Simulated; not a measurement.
Timings for TiI2: PBE and r²SCAN

The system is a crystal of composition TiI2. A run at the r²SCAN level (6 atoms, 12×12×4 k mesh) took 64 s, on 1 thread of an Arm Neoverse V2.

Cell: 6 atoms, space group P6_3/mmc, edges of 3.761, 3.761 and 16.374 Å, angles of 90°, 90° and 120°, 33.43 Å³ per atom. Single points, run with an electronic-structure code. Settings: a 12×12×4 k mesh; no spin polarisation. Each run used 1 thread of an Arm Neoverse V2.

Method  Basis        Gap (eV)  Pressure (GPa)  Largest force (eV/Å)  Wall time  Notes
PBE     PAW, 420 eV  0.58      –               –                     57 s       started from an earlier run; also bands on a path
r²SCAN  PAW, 500 eV  0.64      −0.1            0.016                 64 s       also forces and stress

No ratio is drawn from the two times, since the runs differ in settings.

The r²SCAN run was launched with:
    dft run input.yaml --threads 1 --pin off --max-ram 2560MiB --backend cpu --events-out ev --progress --plain --runs-dir out

Times are wall-clock times, each measured once on a shared host, where other jobs can slow it. The program was a development build of December 2026, and later builds may differ in speed. Gaps are read on the k mesh, which can miss the band edges. Results belong to these settings; their convergence is not shown here.
